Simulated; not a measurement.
# CH7GaInN at 11 levels of theory: results, times and hardware

CH7GaInN (SMILES C[NH][GaH][InH2]) has 11 atoms, and is taken here as neutral and with spin multiplicity 1. A run at the CCSD(T)/def2-TZVPP level (258 basis functions) finished in 5.9 min, on 4 threads of an Arm Neoverse V1. Every run below took under ten minutes.

Neighbour distances include: In–Ga 2.61 Å, Ga–N 1.82 Å, C–N 1.44 Å, In–H 1.74 Å. Single points, run with an electronic-structure code. Settings: core potential. Each one ran with 4 threads of an Arm Neoverse V1.

| Method | Basis | Energy (hartree) | Correlation energy (hartree) | HOMO–LUMO gap (eV) | Dipole (D) | Wall time | Notes |
| --- | --- | --- | --- | --- | --- | --- | --- |
| LDA | def2-TZVPP (258 functions) | −2207.88093 | – | 2.69 | – | 1.6 s |  |
| BLYP-D4 | def2-TZVPP (258 functions) | −2212.07975 | – | 2.76 | – | 3.2 s |  |
| B97M-V | def2-TZVPP (258 functions) | −2211.71425 | – | 3.07 | – | 12 s |  |
| r²SCAN-D4 | def2-TZVPP (258 functions) | −2212.09007 | – | 3.26 | 1.40 | 6.5 s | also forces |
| HSE06-D4 | def2-TZVPP (258 functions) | −2211.71444 | – | 3.97 | – | 4.8 s |  |
| LC-ωPBE | def2-TZVPP (258 functions) | −2211.81095 | – | 9.21 | – | 3.7 s |  |
| PBE0-D4 | def2-TZVPP (258 functions) | −2211.72276 | – | 4.73 | – | 4.3 s |  |
| B2PLYP | def2-TZVPP (258 functions) | −2211.41919 | – | – | – | 8.5 s | 15 frozen orbitals |
| MP2 | def2-QZVPP (495 functions) | −2210.30273 | −1.37829 | – | – | 31 s | 15 frozen orbitals |
| RPA@PBE | def2-TZVPP (258 functions) | −2210.25054 | −1.44751 | – | – | 9.0 s | 15 frozen orbitals |
| CCSD(T) | def2-TZVPP (258 functions) | −2209.85328 | −0.97527 | – | – | 5.9 min | 15 frozen orbitals |

At the same numerical settings on the same kind of machine, B2PLYP/def2-TZVPP took about 5.2 times as long as LDA/def2-TZVPP, RPA@PBE/def2-TZVPP about 5.5 times and CCSD(T)/def2-TZVPP about 210 times. No ratio to LDA/def2-TZVPP is drawn for r²SCAN-D4/def2-TZVPP or MP2/def2-QZVPP, since the runs differ in settings.

The CCSD(T)/def2-TZVPP run was launched with `dft run in.yaml --threads 4 --pin off --events-out ev --progress --plain --max-ram 10444MiB`.

Each time is the wall time of a single run on a host shared with other jobs, which makes it rough. The times of the program are those of a development build of December 2026. Unless noted, its times include a search for a lower state from other starts. The results hold for the settings shown, and need not be converged.
